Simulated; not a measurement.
The cost of calculations on RbYbO2

The system is a crystal of composition RbYbO2. A run at the PBE0-D4 level (4 atoms, 4×4×4 k mesh) needed 42 s, on 4 threads of an Arm Neoverse V2, building on an earlier run. Every run below took under five minutes.

Cell: 4 atoms, space group R-3m, edges of 6.697 Å, angles of 29.5°, 16.15 Å³ per atom. Single points with forces, stress and populations, computed with an electronic-structure code. Settings: plane waves to 420 eV with PAW; a 4×4×4 k mesh; spin-polarised. Each one ran with 4 threads of an Arm Neoverse V2.

Method   Gap (eV)  Pressure (GPa)  Largest force (eV/Å)  Net moment (μB)  Wall time  Notes
PBE      none      4.6             0.084                 1.00             2.5 s      also fields on a grid
HF       13.24     7.7             0.095                 1.00             1.9 min    started from an earlier run; also DOS
PBE0-D4  5.42      −0.1            0.157                 1.00             42 s       started from an earlier run; also DOS and fields on a grid

No ratio to PBE is drawn for PBE0-D4, since the runs differ in settings. PBE0-D4 gives a gap of 5.42 eV where PBE gives none.

The starting cell is the same as above. Relaxations at fixed volume, run with an electronic-structure code. Further output: populations. Settings: an 8×8×8 k mesh; spin-polarised; started from an earlier run. Each one ran with 4 threads of an Arm Neoverse V1.

Method    Basis        Gap (eV)  Net moment (μB)  Wall time  Notes
BLYP+U    PAW, 420 eV  2.12      1.00             22 s       U = 6 eV on Yb
r²SCAN+U  PAW, 500 eV  2.67      1.00             52 s       U = 4 eV on Yb

No cost ratio is given, since the runs differ in settings.

The PBE0-D4 run was launched with:
    dft run input.yaml --threads 4 --pin off --max-ram 6144MiB --backend cpu --events-out ev --progress --plain --runs-dir out

Each time is the wall time of a single run on a shared host, where other jobs can slow it. The program was a development build of December 2026, and later builds may differ in speed. With spin, its times can include a search for a lower state. Gaps are read on the k mesh, which can miss the band edges. The 4×4×4 mesh is coarse, and a denser one would cost more. The results hold for the settings shown, and need not be converged.
